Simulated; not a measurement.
# Timings for C8H5NO2RuS: PBE, MP2 and more

C8H5NO2RuS has 18 atoms, and is taken here as neutral and with spin multiplicity 1. A run at the MP2/def2-SVP level (228 basis functions) took 13 s, on 4 threads of an AMD EPYC 7R43 (Zen 3), building on an earlier run. Every run below took under a minute.

Neighbour distances include: Ru–S 2.43 Å, Ru–C 1.86 to 2.29 Å, C–S 1.69 Å, C–O 1.16 Å. Single points, run with an electronic-structure code. Settings: no search from other starts; core potential; started from an earlier run. Each one ran with 4 threads of an AMD EPYC 7R43 (Zen 3).
- BLYP-D4 (def2-TZVP, 448 functions): 18 s; energy −1006.38035 hartree, HOMO–LUMO gap 2.38 eV
- PBE-D4 (def2-TZVP, 448 functions; also forces): 20 s; energy −1005.79176 hartree, HOMO–LUMO gap 2.39 eV, dipole 6.58 D
- r²SCAN-D4 (def2-TZVP, 448 functions): 30 s; energy −1006.24794 hartree, HOMO–LUMO gap 2.70 eV
- HF (def2-TZVP, 448 functions): 36 s; energy −1001.92132 hartree, HOMO–LUMO gap 11.01 eV
- PBE0-D4 (def2-TZVP, 448 functions): 38 s; energy −1005.76050 hartree, HOMO–LUMO gap 4.44 eV
- MP2 (def2-SVP, 228 functions; 16 frozen orbitals): 13 s; energy −1003.36690 hartree, correlation energy −2.20243 hartree

No ratio to PBE-D4/def2-TZVP is drawn for r²SCAN-D4/def2-TZVP, PBE0-D4/def2-TZVP or MP2/def2-SVP, since the runs differ in settings.

The MP2/def2-SVP run was launched with `dft run in.yaml --threads 4 --pin off --events-out ev --progress --plain --max-ram 6963MiB`.

Times are wall-clock times, each measured once on a shared host, where other jobs can slow it. The program was a development build of December 2026, and later builds may differ in speed. Results belong to these settings; their convergence is not shown here.
